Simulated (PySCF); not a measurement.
# C4H12O4Tl at 2 levels of theory: results, times and hardware

C4H12O4Tl has 21 atoms, and is taken here with a charge of −1 and with spin multiplicity 1. A run at the B3LYP level (198 basis functions) finished in 18 s in PySCF, on 4 threads of an Arm Neoverse V1, building on an earlier run. Every run below took under a minute.

Neighbour distances: Tl–O 2.07 Å, C–O 1.35 Å, C–H 1.12 Å. Single points with forces, computed with PySCF 2.14.0. Settings: Tl def2-SVP with ECP60, O def2-SVP, C def2-SVP, H def2-SVP (198 functions); density fitting; started from an earlier run. Hardware for each run: 4 threads of an Arm Neoverse V1.
- BP86: 16 s; energy −632.74284 hartree, HOMO–LUMO gap 1.96 eV
- B3LYP: 18 s; energy −632.66569 hartree, HOMO–LUMO gap 4.10 eV

No cost ratio is given, because of a start from an earlier run.

The B3LYP run was launched with `OMP_NUM_THREADS=4 python run.py`.

Each time is the wall time of a single run on a shared host, where other jobs can slow it. Results belong to these settings; their convergence is not shown here.
